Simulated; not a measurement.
The cost of calculations on MoH4O4F2

MoH4O4F2 (SMILES [OH][Mo]([OH])([OH])([OH])([F])[F]) has 11 atoms, and is taken here as neutral and with spin multiplicity 1. A run at the CCSD(T)/def2-SVP level (135 basis functions) took 43 s, on 8 threads of an AMD EPYC. Every run below took under a minute.

Neighbour distances: Mo–F 1.88 Å, Mo–O 1.84 to 1.90 Å, O–H 0.96 Å. Single points, run with an electronic-structure code. Settings: core potential. Hardware for each run: 8 threads of an AMD EPYC.

Method     Basis                       Energy (hartree)  Correlation energy (hartree)  HOMO–LUMO gap (eV)  Dipole (D)  Wall time  Notes
LDA        def2-TZVPP (298 functions)  −568.14709        –                             3.65                –           2.4 s
revPBE-D4  def2-TZVPP (298 functions)  −571.56709        –                             3.64                –           3.1 s
B97M-V     def2-TZVPP (298 functions)  −571.48423        –                             4.09                –           8.5 s
r²SCAN-D4  def2-TZVPP (298 functions)  −571.47371        –                             3.97                1.01        5.5 s      also forces
BHLYP-D4   def2-TZVPP (298 functions)  −571.24771        –                             8.31                –           5.5 s
HSE06-D4   def2-TZVPP (298 functions)  −571.08086        –                             5.15                –           5.5 s
PBE0-D4    def2-TZVPP (298 functions)  −571.10291        –                             5.94                –           4.8 s
B2PLYP     def2-TZVPP (298 functions)  −571.24834        –                             –                   –           16 s       6 frozen orbitals
MP2        def2-TZVPP (298 functions)  −570.59586        −2.09813                      –                   –           9.5 s      6 frozen orbitals
RPA@PBE    def2-TZVPP (298 functions)  −571.41949        −3.06381                      –                   –           11 s       6 frozen orbitals
CCSD(T)    def2-SVP (135 functions)    −569.43218        −1.61630                      –                   –           43 s       6 frozen orbitals

At the same numerical settings on the same kind of machine, B2PLYP/def2-TZVPP took about 6.8 times as long as LDA/def2-TZVPP, MP2/def2-TZVPP about 4.0 times and RPA@PBE/def2-TZVPP about 4.7 times. No ratio to LDA/def2-TZVPP is drawn for r²SCAN-D4/def2-TZVPP or CCSD(T)/def2-SVP, since the runs differ in settings.

The CCSD(T)/def2-SVP run was launched with:
    dft run in.yaml --threads 8 --pin off --events-out ev --progress --plain --max-ram 20889MiB

Times are wall-clock times, each measured once on a host shared with other jobs, which makes it rough. The program was a development build of December 2026, and later builds may differ in speed. Unless noted, its times include a search for a lower state from other starts. The results hold for the settings shown, and need not be converged.
